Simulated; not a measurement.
Sc2As: results and run times by method

The system is a crystal of composition Sc2As. A run at the r²SCAN level (6 atoms, 12×12×12 k mesh) needed 2.6 min, on 1 thread of an Arm Neoverse V1. Every run below took under five minutes.

Starting cell: 6 atoms, space group I4/mmm, edges of 7.928 Å, angles of 151.2°, 151.2° and 41.3°, 19.30 Å³ per atom. Relaxation of cell and atoms, computed with an electronic-structure code. Settings: plane waves to 420 eV with PAW; a 6×6×6 k mesh; no spin polarisation. PBE took 60 s on 1 thread of an Arm Neoverse V1. Result: relaxed volume 20.05 Å³/atom, no gap.

Another cell: 6 atoms, space group I4/mmm, edges of 8.033 Å, angles of 151.2°, 151.2° and 41.2°, 20.00 Å³ per atom. Single point with forces and stress, run with an electronic-structure code. Settings: plane waves to 500 eV with PAW; a 12×12×12 k mesh; no spin polarisation. r²SCAN took 2.6 min on 1 thread of an Arm Neoverse V1. Result: no gap, pressure −0.9 GPa, largest force 0.017 eV/Å.

The r²SCAN run was launched with:
    dft run input.yaml --threads 1 --pin off --max-ram 2560MiB --backend cpu --events-out ev --progress --plain --runs-dir out

Times are wall-clock times, each measured once on a host shared with other jobs, which makes it rough. The times of the program are those of a development build of December 2026. Results belong to these settings; their convergence is not shown here.
